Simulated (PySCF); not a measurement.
How long does PBE0 take for C6H13OP?

C6H13OP (SMILES CC1CC[PH](=O)C1C) has 21 atoms, and is taken here as neutral and with spin multiplicity 1. An NMR calculation at the PBE0/pcSseg-1 level (208 basis functions) finished in 64 s in PySCF, on 1 thread of an Arm Neoverse N1.

Neighbour distances include: P–O 1.50 Å, C–P 1.84 to 1.85 Å, C–C 1.52 to 1.55 Å, P–H 1.43 Å. NMR calculations, run with PySCF 2.14.0 (with in-house routines). Settings: pcSseg-1 (208 functions); density fitting. Each run used 1 thread of an Arm Neoverse N1.

Method  Mean C shielding (ppm)  Mean H shielding (ppm)  HOMO–LUMO gap (eV)  Wall time  Notes
PBE0    156.9                   29.49                   8.64                64 s       continuum solvent, methanol
WP04    142.9                   29.93                   7.64                61 s

No cost ratio is given, since the runs differ in settings.

Each time is the wall time of a single run on a host shared with other jobs, which makes it rough. The results hold for the settings shown, and need not be converged.
